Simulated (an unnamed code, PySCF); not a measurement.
# C5H10F2O: results and run times by method

C5H10F2O (SMILES CC(C)COC(F)F) has 18 atoms, and is taken here as neutral and with spin multiplicity 1. A run at the CCSD(T)/def2-SVP level (162 basis functions) took 86 s in the unnamed code, on 4 threads of an Arm Neoverse V1.

Neighbour distances: C–F 1.33 to 1.36 Å, C–O 1.35 to 1.42 Å, C–C 1.52 Å, C–H 1.10 to 1.11 Å. Single points, computed with the unnamed code. Each one ran with 4 threads of an Arm Neoverse V1.

| Method | Basis | Energy (hartree) | Correlation energy (hartree) | Wall time | Notes |
| --- | --- | --- | --- | --- | --- |
| MP2 | def2-TZVPP (388 functions) | −470.69842 | −1.59464 | 14 s | 8 frozen orbitals |
| CCSD(T) | def2-SVP (162 functions) | −469.91128 | −1.36095 | 86 s | 8 frozen orbitals |

No cost ratio is given, since the runs differ in settings.

Another geometry was used too. Neighbour distances: C–F 1.34 to 1.37 Å, C–O 1.34 to 1.43 Å, C–C 1.53 Å, C–H 1.09 to 1.11 Å. NMR calculation, computed with PySCF 2.14.0 (with in-house routines). Settings: pcSseg-1 (186 functions); density fitting; PBE0. Result: mean C shielding 131.4 ppm, mean H shielding 29.55 ppm, HOMO–LUMO gap 10.07 eV.

Neighbour distances: C–F 1.34 to 1.37 Å, C–O 1.34 to 1.43 Å, C–C 1.53 Å, C–H 1.09 to 1.11 Å. Single point, computed with the unnamed code. Settings: def2-SVP (162 functions); no search from other starts. r²SCAN-D4 took 2.7 s on 4 threads of an Arm Neoverse V1. Result: energy −470.86876 hartree.

The CCSD(T)/def2-SVP run was launched with `dft run input.yaml --threads 4 --pin off --max-ram 7830MiB --events-out events.jsonl --progress --plain --runs-dir runs`.

Times are wall-clock times, each measured once on a host shared with other jobs, which makes it rough. The times of the unnamed code are those of a development build of December 2026. Unless noted, its times include a search for a lower state from other starts. Results belong to these settings; their convergence is not shown here.
